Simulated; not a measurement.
# What PBE and HSE06 cost for Cd16Si16P31H

The system is a supercell of composition Cd16Si16P31H with a charge of +2 per cell. A run at the HSE06 level (64 atoms, 1×1×1 shifted k mesh) finished in 20 s, on one NVIDIA GB200 GPU and 8 threads of an Arm Neoverse V2. Every run below took under five minutes.

Cell: 64 atoms, edges of 11.289, 11.289 and 10.501 Å, angles of 90°, 20.91 Å³ per atom. Single points with forces, populations and analysis of states, computed with an electronic-structure code. Settings: plane waves to 420 eV with PAW; a 1×1×1 shifted k mesh; no spin polarisation; symmetry off.
- LDA: 8.1 s on one NVIDIA H100 GPU and 2 threads of an AMD EPYC 7R13 (Zen 3); gap 1.12 eV, largest force 0.100 eV/Å
- PBE: 10 s on one NVIDIA H100 GPU and 2 threads of an AMD EPYC 7R13 (Zen 3); gap 1.19 eV, largest force 0.161 eV/Å
- HSE06: 20 s on one NVIDIA GB200 GPU and 8 threads of an Arm Neoverse V2; gap 1.80 eV, largest force 0.340 eV/Å
- PBE0: 82 s on one NVIDIA H100 GPU and 2 threads of an AMD EPYC 7R13 (Zen 3); gap 2.49 eV, largest force 0.355 eV/Å

No ratio to PBE is drawn for HSE06 or PBE0, because of different hardware or a GPU on a shared host. The gap is 0.61 eV wider with HSE06 than with PBE.

The HSE06 run was launched with `dft run in.yaml --threads 8 --pin off --max-ram 118750MiB --runs-dir r --events-out ev --progress --plain --backend cuda --devices 0, --max-vram 170GiB`.

Each time is the wall time of a single run on a shared host, where other jobs can slow it. Other jobs may have used the GPU too. The program was a development build of December 2026, and later builds may differ in speed. Gaps lie between the cell's highest filled and lowest empty level on the k mesh. The results hold for the settings shown, and need not be converged.
